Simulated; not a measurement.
# How long does CCSD(T) take for CH4BMgSi?

CH4BMgSi has 8 atoms, and is taken here with a charge of +1 and with spin multiplicity 1. A run at the CCSD(T)/def2-TZVPP level (192 basis functions) finished in 45 s, on 2 threads of an Intel Xeon Platinum 8259CL (Cascade Lake). Every run below took under a minute.

Neighbour distances include: Mg–Si 3.14 Å, Si–C 1.97 Å, B–Si 1.93 Å, Mg–B 2.32 Å. Single points, computed with an electronic-structure code. Settings: def2-TZVPP (192 functions). Hardware for each run: 2 threads of an Intel Xeon Platinum 8259CL (Cascade Lake).
- PBE-D4: 2.7 s; energy −554.25583 hartree
- r²SCAN-D4: 4.3 s; energy −554.52077 hartree
- B3LYP-D4: 3.3 s; energy −554.67405 hartree
- PBE0-D4: 3.3 s; energy −554.30762 hartree, HOMO–LUMO gap 4.68 eV
- ωB97M-V: 9.5 s; energy −554.55233 hartree
- CCSD(T) (8 frozen orbitals): 45 s; energy −553.75005 hartree, correlation energy −0.63756 hartree

With matching settings and hardware, r²SCAN-D4 took about 1.6 times as long as PBE-D4, ωB97M-V about 3.6 times and CCSD(T) about 17 times.

The CCSD(T) run was launched with `dft run in.yaml --threads 2 --pin off --events-out ev --progress --plain --max-ram 4352MiB`.

Each time is the wall time of a single run on a host shared with other jobs, which makes it rough. The program was a development build of December 2026, and later builds may differ in speed. Unless noted, its times include a search for a lower state from other starts. The results hold for the settings shown, and need not be converged.
